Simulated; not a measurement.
# Timings for CFMgO2: r²SCAN, MP2 and more

CFMgO2 has 5 atoms, and is taken here as neutral and with spin multiplicity 2. A run at the MP2/def2-TZVPP level (156 basis functions) finished in 6.0 s, on 1 thread of an Arm Neoverse V1. Every run below took under a minute.

Neighbour distances: Mg–O 2.08 Å, Mg–C 2.35 Å, C–F 1.33 Å, C–O 1.26 Å. Single points, run with an electronic-structure code. Settings: unrestricted. Each one ran with 1 thread of an Arm Neoverse V1.
- PBE0 (def2-TZVPD, 192 functions; also forces): 14 s; energy −488.26920 hartree, dipole 2.24 D
- MP2 (def2-TZVPP, 156 functions; 5 frozen orbitals): 6.0 s; energy −487.88583 hartree, correlation energy −1.03544 hartree
- CCSD(T) (def2-SVP, 74 functions; 5 frozen orbitals): 22 s; energy −487.13491 hartree, correlation energy −0.71094 hartree

No ratio to PBE0/def2-TZVPD is drawn for MP2/def2-TZVPP or CCSD(T)/def2-SVP, since the runs differ in settings.

Another geometry was used too. Neighbour distances: Mg–O 2.03 Å, Mg–C 2.23 Å, C–F 1.36 Å, C–O 1.22 Å. Single point, computed with an electronic-structure code. Settings: def2-SVP (74 functions); unrestricted; no search from other starts. r²SCAN-D4 took 4.2 s on 1 thread of an Arm Neoverse V1. Result: energy −488.08745 hartree.

The MP2/def2-TZVPP run was launched with `dft run input.yaml --threads 1 --pin off --max-ram 2610MiB --events-out events.jsonl --progress --plain --runs-dir runs`.

Times are wall-clock times, each measured once on a shared host, where other jobs can slow it. The times of the program are those of a development build of December 2026. Unless noted, its times include a search for a lower state from other starts. Results belong to these settings; their convergence is not shown here.
